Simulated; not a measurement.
# What r²SCAN and CCSD(T) cost for AlGeNH7

AlGeNH7 (SMILES [AlH2][NH2+][GeH3]) has 10 atoms, and is taken here with a charge of +1 and with spin multiplicity 1. A run at the CCSD(T)/def2-TZVP level (158 basis functions) needed 30 s, on 2 threads of an Arm Neoverse V1. Every run below took under a minute.

Neighbour distances include: Ge–N 2.01 Å, Al–N 1.96 Å, Ge–H 1.53 Å, Al–H 1.56 Å. Single points, computed with an electronic-structure code. Each run used 2 threads of an Arm Neoverse V1.
- PBE0 (def2-TZVPD, 197 functions; also forces): 6.3 s; energy −2377.74659 hartree, HOMO–LUMO gap 7.31 eV
- CCSD(T) (def2-TZVP, 158 functions; 15 frozen orbitals): 30 s; energy −2376.23451 hartree, correlation energy −0.59192 hartree

No ratio is drawn from the two times, since the runs differ in settings.

Another geometry was used too. Neighbour distances include: Ge–N 2.02 Å, Al–N 1.93 Å, Ge–H 1.49 to 1.50 Å, Al–H 1.52 to 1.53 Å. Single point, computed with an electronic-structure code. Settings: def2-SVP (99 functions); no search from other starts. r²SCAN-D4 took 1.9 s on 2 threads of an Arm Neoverse V1. Result: energy −2377.70951 hartree.

The CCSD(T)/def2-TZVP run was launched with `dft run input.yaml --threads 2 --pin off --max-ram 4350MiB --events-out events.jsonl --progress --plain --runs-dir runs`.

Each time is the wall time of a single run on a host shared with other jobs, which makes it rough. The program was a development build of December 2026, and later builds may differ in speed. Unless noted, its times include a search for a lower state from other starts. The results hold for the settings shown, and need not be converged.
